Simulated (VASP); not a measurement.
# What PBE and r²SCAN cost for RaHg2

The system is a crystal of composition RaHg2. A run at the r²SCAN level (3 atoms, 12×12×12 k mesh) finished in 30 min in VASP, with 1 MPI rank on an Intel Xeon (Emerald Rapids).

Cell: 3 atoms, space group I4/mmm, edges of 6.345 Å, angles of 139.7°, 139.7° and 58.3°, 35.33 Å³ per atom. Single points with forces and stress, computed with VASP 6.6.1. Settings: a 12×12×12 k mesh; no spin polarisation.
- PBE (plane waves to 500 eV with PAW (Hg, Ra_sv)): 6.5 min with 1 MPI rank on an Intel Xeon; no gap, pressure 0.0 GPa, largest force 0.001 eV/Å
- PBEsol (plane waves to 500 eV with PAW (Hg, Ra_sv)): 7.7 min with 1 MPI rank on an Intel Xeon; no gap, pressure −2.3 GPa, largest force 0.034 eV/Å
- r²SCAN (plane waves to 550 eV with PAW (Hg, Ra_sv)): 30 min with 1 MPI rank on an Intel Xeon (Emerald Rapids); no gap, pressure −0.9 GPa, largest force 0.015 eV/Å

No ratio to PBE is drawn for r²SCAN, since the runs differ in hardware and settings. The time of r²SCAN includes a first step with PBE, which took 7.5 min.

Each step of the r²SCAN run was launched with `mpirun -np 1 vasp_std > vasp.out`.

Each time is the wall time of a single run on a host shared with other jobs, which makes it rough. Results belong to these settings; their convergence is not shown here.
